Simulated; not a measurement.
# Timings for NHS2: PBE, CCSDT(Q) and more

NHS2 has 4 atoms, and is taken here as neutral and with spin multiplicity 1. A run at the CCSDT(Q)/cc-pVDZ level (55 basis functions) took 27 s, on 1 thread of an Arm Neoverse V2. Every run below took under a minute.

Neighbour distances: N–S 1.44 to 1.62 Å, N–H 1.02 Å. The geometry need not be a minimum. Single points, computed with an electronic-structure code. Each run used 1 thread of an Arm Neoverse V2.

| Method | Basis | Energy (hartree) | Correlation energy (hartree) | HOMO–LUMO gap (eV) | Dipole (D) | Wall time | Notes |
| --- | --- | --- | --- | --- | --- | --- | --- |
| PBE | cc-pVDZ (55 functions) | −851.24644 | – | – | – | 5.5 s | unrestricted |
| r²SCAN | cc-pVDZ (55 functions) | −851.56014 | – | – | 2.06 | 10 s | unrestricted; also forces |
| HF | 6-31++G** (71 functions) | −849.93935 | – | 8.56 | 2.78 | 0.90 s | also forces |
| B3LYP | cc-pVDZ (55 functions) | −851.67297 | – | – | – | 3.5 s | unrestricted |
| PBE0 | cc-pVDZ (55 functions) | −851.30175 | – | – | – | 1.4 s |  |
| ωB97M-V | cc-pVDZ (55 functions) | −851.57776 | – | – | 2.20 | 20 s | unrestricted; also forces |
| B2PLYP | cc-pVDZ (55 functions) | −851.30331 | – | – | – | 7.0 s | 11 frozen orbitals; unrestricted |
| MP2 | cc-pVDZ (55 functions) | −850.40820 | −0.43497 | – | – | 0.54 s | 11 frozen orbitals |
| RPA@PBE | cc-pVDZ (55 functions) | −850.62612 | −0.67860 | – | – | 8.5 s | 11 frozen orbitals; unrestricted |
| MRCISD+Q(2,2) | cc-pVDZ (55 functions) | −850.44014 | – | – | – | 1.5 s | frozen core |
| SC-NEVPT2(2,2) | cc-pVDZ (55 functions) | −850.41099 | – | – | – | 1.3 s | frozen core |
| CCSD(T) | cc-pVDZ (55 functions) | −850.46552 | −0.49229 | – | – | 2.1 s | no frozen orbitals |
| BCCD(T) | cc-pVDZ (55 functions) | −850.45020 | −0.47697 | – | – | 1.2 s | 11 frozen orbitals |
| CCSDT(Q) | cc-pVDZ (55 functions) | −850.45354 | −0.48031 | – | – | 27 s | 11 frozen orbitals |

On like hardware and at like settings, SC-NEVPT2(2,2)/cc-pVDZ took about as long as PBE0/cc-pVDZ, CCSD(T)/cc-pVDZ about 1.6 times as long and CCSDT(Q)/cc-pVDZ about 19 times as long. No ratio to PBE0/cc-pVDZ is drawn for B2PLYP/cc-pVDZ, MP2/cc-pVDZ or RPA@PBE/cc-pVDZ, because of different settings or a very short run. ⟨S²⟩ of the unrestricted determinant reaches 0.39, against 0.00 for a pure spin state. MP2/cc-pVDZ gives 91 % of the correlation energy of BCCD(T)/cc-pVDZ.

The CCSDT(Q)/cc-pVDZ run was launched with `dft run in.yaml --threads 1 --pin off --events-out ev --progress --plain --max-ram 2393MiB`.

Times are wall-clock times, each measured once on a shared host, where other jobs can slow it. The times of the program are those of a development build of December 2026. Unless noted, its times include a search for a lower state from other starts. The results hold for the settings shown, and need not be converged.
